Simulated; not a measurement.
Timings for C2H4AlFSi: BLYP, CCSD(T) and more

C2H4AlFSi (SMILES [F][Al]1[CH]=[C]1[SiH3]) has 9 atoms, and is taken here as neutral and with spin multiplicity 1. A run at the CCSD(T)/def2-TZVPP level (233 basis functions) finished in 2.8 min, on 2 threads of an Arm Neoverse V1. Every run below took under five minutes.

Neighbour distances include: Al–F 1.64 Å, Si–C 1.85 Å, Al–C 1.83 to 1.85 Å, C–C 1.39 Å. Single points, run with an electronic-structure code. Each run used 2 threads of an Arm Neoverse V1.

Method     Basis                       Energy (hartree)  Correlation energy (hartree)  HOMO–LUMO gap (eV)  Dipole (D)  Wall time  Notes
BLYP-D4    def2-TZVPP (233 functions)  −710.44438        –                             3.11                –           3.7 s
revPBE-D4  def2-TZVPP (233 functions)  −710.31569        –                             3.24                –           3.4 s
B97M-V     def2-TZVPP (233 functions)  −710.30515        –                             3.60                –           17 s
r²SCAN-D4  def2-TZVPP (233 functions)  −710.32827        –                             3.75                0.43        9.0 s      also forces
BHLYP-D4   def2-TZVPP (233 functions)  −710.39624        –                             7.05                –           5.5 s
HSE06-D4   def2-TZVPP (233 functions)  −710.02073        –                             4.41                –           5.5 s
PBE0-D4    def2-TZVPP (233 functions)  −710.04226        –                             5.18                –           5.5 s
PBE-QIDH   def2-TZVPP (233 functions)  −709.83946        –                             –                   –           9.5 s      13 frozen orbitals
MP2        def2-QZVPP (431 functions)  −709.28093        −0.81068                      –                   –           37 s       13 frozen orbitals
RPA@PBE    def2-TZVPP (233 functions)  −709.62426        −1.24075                      –                   –           8.5 s      13 frozen orbitals
CCSD(T)    def2-TZVPP (233 functions)  −709.26386        −0.81769                      –                   –           2.8 min    13 frozen orbitals

On like hardware and at like settings, PBE-QIDH/def2-TZVPP took about 2.6 times as long as BLYP-D4/def2-TZVPP, RPA@PBE/def2-TZVPP about 2.3 times and CCSD(T)/def2-TZVPP about 45 times. No ratio to BLYP-D4/def2-TZVPP is drawn for r²SCAN-D4/def2-TZVPP or MP2/def2-QZVPP, since the runs differ in settings.

The CCSD(T)/def2-TZVPP run was launched with:
    dft run in.yaml --threads 2 --pin off --events-out ev --progress --plain --max-ram 4352MiB

Times are wall-clock times, each measured once on a host shared with other jobs, which makes it rough. The program was a development build of December 2026, and later builds may differ in speed. Unless noted, its times include a search for a lower state from other starts. Results belong to these settings; their convergence is not shown here.
